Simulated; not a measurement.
The cost of calculations on C2H3F2NSn

C2H3F2NSn (SMILES [CH3][Sn]([F])([F])[C]#N) has 9 atoms, and is taken here as neutral and with spin multiplicity 1. A run at the CCSD(T)/def2-TZVPP level (247 basis functions) finished in 3.7 s, on one NVIDIA H100 GPU and 2 threads of an AMD EPYC 7R13 (Zen 3).

Neighbour distances: Sn–F 1.90 Å, Sn–C 2.10 Å, C–N 1.15 Å, C–H 1.09 Å. Single points, computed with an electronic-structure code. Settings: core potential.

Method      Basis                       Energy (hartree)  Correlation energy (hartree)  HOMO–LUMO gap (eV)  Dipole (D)  Wall time  Hardware                                            Notes
LDA         def2-TZVPP (247 functions)  −544.17385        –                             5.88                –           3.6 s      2 threads, AMD EPYC 7R13 (Zen 3)
revPBE-D4   def2-TZVPP (247 functions)  −546.91179        –                             6.09                –           6.0 s      2 threads, AMD EPYC 7R13 (Zen 3)
B97M-V      def2-TZVPP (247 functions)  −546.87777        –                             6.77                –           28 s       2 threads, AMD EPYC 7R13 (Zen 3)
r²SCAN-D4   def2-TZVPP (247 functions)  −546.87824        –                             6.72                4.99        13 s       2 threads, AMD EPYC 7R13 (Zen 3)                    also forces
HSE06-D4    def2-TZVPP (247 functions)  −546.59431        –                             7.83                –           7.0 s      2 threads, AMD EPYC 7R13 (Zen 3)
PBE0-D4     def2-TZVPP (247 functions)  −546.61138        –                             8.61                –           11 s       2 threads, AMD EPYC 7R13 (Zen 3)
r²SCAN0-D4  def2-TZVPP (247 functions)  −546.79993        –                             9.04                –           11 s       2 threads, AMD EPYC 7R13 (Zen 3)
B2PLYP      def2-TZVPP (247 functions)  −546.53922        –                             –                   –           10 s       2 threads, AMD EPYC 7R13 (Zen 3)                    9 frozen orbitals
MP2         def2-QZVPP (457 functions)  −546.00918        −1.62341                      –                   –           3.2 s      1 × NVIDIA H100 + 2 threads, AMD EPYC 7R13 (Zen 3)  9 frozen orbitals
RPA@PBE     def2-TZVPP (247 functions)  −546.27065        −1.98522                      –                   –           9.5 s      2 threads, AMD EPYC 7R13 (Zen 3)                    9 frozen orbitals
CCSD(T)     def2-TZVPP (247 functions)  −545.74822        −1.38100                      –                   –           3.7 s      1 × NVIDIA H100 + 2 threads, AMD EPYC 7R13 (Zen 3)  9 frozen orbitals

No ratio to LDA/def2-TZVPP is drawn for the higher levels, because of different hardware or settings or possibly different loads on the hosts. A busy host probably lengthened several of these runs.

The CCSD(T)/def2-TZVPP run was launched with:
    dft run in.yaml --threads 2 --pin off --events-out ev --progress --plain --max-ram 20480MiB --backend cuda --devices 0, --max-vram 18GiB

Each time is the wall time of a single run on a shared host, where other jobs can slow it. Other jobs may have used the GPU too. The times of the program are those of a development build of December 2026. Unless noted, its times include a search for a lower state from other starts. Results belong to these settings; their convergence is not shown here.
